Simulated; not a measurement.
# Timings for Ga3Bi2N: PBEsol and HSE06

The system is a crystal of composition Ga3Bi2N. A run at the HSE06 level (6 atoms, 6×6×2 k mesh) took 83 s, on 4 threads of an Arm Neoverse V1. Every run below took under five minutes.

Cell: 6 atoms, space group P3m1, edges of 4.045, 4.045 and 10.425 Å, angles of 90°, 90° and 120°, 24.62 Å³ per atom. Single points with forces and stress, computed with an electronic-structure code. Settings: plane waves to 420 eV with PAW; a 6×6×2 k mesh; no spin polarisation. Each one ran with 4 threads of an Arm Neoverse V1.
- PBEsol (also fields on a grid): 3.5 s; no gap, pressure −0.6 GPa, largest force 0.102 eV/Å
- HSE06: 83 s; no gap, pressure −0.1 GPa, largest force 0.059 eV/Å

No cost ratio is given, since the runs differ in settings.

The HSE06 run was launched with `dft run input.yaml --threads 4 --pin off --max-ram 4608MiB --backend cpu --events-out ev --progress --plain --runs-dir out`.

Each time is the wall time of a single run on a shared host, where other jobs can slow it. The program was a development build of December 2026, and later builds may differ in speed. The results hold for the settings shown, and need not be converged.
